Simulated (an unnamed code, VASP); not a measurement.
InGa3N4: results and run times by method

The system is a crystal of composition InGa3N4. A run at the HSE06 level (8 atoms, 6×6×4 k mesh) finished in 5.0 min in the unnamed code, on 4 threads of an Arm Neoverse V1.

Cell: 8 atoms, space group Cm, edges of 6.249, 6.249 and 5.681 Å, angles of 116.8°, 116.8° and 30.3°, 12.38 Å³ per atom. Single points with forces, stress and bands on a path, computed with the unnamed code. Settings: no spin polarisation. Hardware for each run: 4 threads of an Arm Neoverse V1.

Method  Basis        k mesh  Gap (eV)  Pressure (GPa)  Largest force (eV/Å)  Wall time  Notes
PBE     PAW, 420 eV  8×8×6   1.03      5.5             0.091                 20 s       also fields on a grid
r²SCAN  PAW, 500 eV  8×8×6   1.39      0.0             0.001                 33 s
HSE06   PAW, 420 eV  6×6×4   2.18      −0.5            0.179                 5.0 min
PBE0    PAW, 420 eV  6×6×4   2.85      −0.7            0.180                 5.0 min

No ratio to PBE is drawn for r²SCAN, HSE06 or PBE0, since the runs differ in settings.

Starting cell: 8 atoms, space group Cm, edges of 3.277, 5.676 and 6.261 Å, angles of 117°, 105.2° and 90°, 12.40 Å³ per atom. Relaxations of cell and atoms, run with VASP 6.6.1. Settings: a 6×6×6 k mesh; no spin polarisation. Each run used 1 MPI rank on an AMD EPYC (Zen 5).

Method  Basis                        Relaxed volume (Å³/atom)  Gap (eV)
PBEsol  PAW (Ga_d, In_d, N), 600 eV  12.32                     0.99
r²SCAN  PAW (Ga_d, In_d, N), 660 eV  12.42                     1.36

The HSE06 run was launched with:
    dft run input.yaml --threads 4 --pin off --max-ram 6451MiB --backend cpu --events-out ev --progress --plain --runs-dir out

Each time is the wall time of a single run on a shared host, where other jobs can slow it. The times of the unnamed code are those of a development build of December 2026. Gaps are read on the k mesh, which can miss the band edges. The results hold for the settings shown, and need not be converged.
